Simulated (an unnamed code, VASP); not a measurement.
# GaB2As3 at 4 levels of theory: results, times and hardware

The system is a crystal of composition GaB2As3. A run at the HSE06 level (6 atoms, 6×6×6 k mesh) finished in 6.2 min in the unnamed code, on 4 threads of an Arm Neoverse V2.

Cell: 6 atoms, space group Imm2, edges of 6.212 Å, angles of 146.7°, 60.3° and 131.3°, 16.34 Å³ per atom. Single points with forces, stress and bands on a path, run with the unnamed code. Settings: no spin polarisation. Each run used 4 threads of an Arm Neoverse V2.
- PBE (plane waves to 420 eV with PAW; 8×8×8 mesh): 13 s; gap 0.57 eV, pressure 2.4 GPa, largest force 0.226 eV/Å
- r²SCAN (plane waves to 500 eV with PAW; 8×8×8 mesh): 20 s; gap 0.80 eV, pressure 0.0 GPa, largest force 0.005 eV/Å
- HSE06 (plane waves to 420 eV with PAW; 6×6×6 mesh): 6.2 min; gap 1.25 eV, pressure −0.4 GPa, largest force 0.143 eV/Å
- PBE0 (plane waves to 420 eV with PAW; 6×6×6 mesh): 6.3 min; gap 1.91 eV, pressure −0.5 GPa, largest force 0.126 eV/Å

No ratio to PBE is drawn for r²SCAN, HSE06 or PBE0, since the runs differ in settings.

Starting cell: 6 atoms, space group Imm2, edges of 6.257 Å, angles of 146.7°, 60.3° and 131.2°, 16.70 Å³ per atom. Relaxation of cell and atoms, run with VASP 6.6.1. Settings: plane waves to 600 eV with PAW (As, B, Ga_d); an 8×8×8 k mesh; no spin polarisation; r²SCAN. Result: relaxed volume 16.36 Å³/atom, gap 0.80 eV.

The HSE06 run was launched with `dft run input.yaml --threads 4 --pin off --max-ram 6451MiB --backend cpu --events-out ev --progress --plain --runs-dir out`.

Each time is the wall time of a single run on a host shared with other jobs, which makes it rough. The times of the unnamed code are those of a development build of December 2026. Gaps are read on the k mesh, which can miss the band edges. Results belong to these settings; their convergence is not shown here.
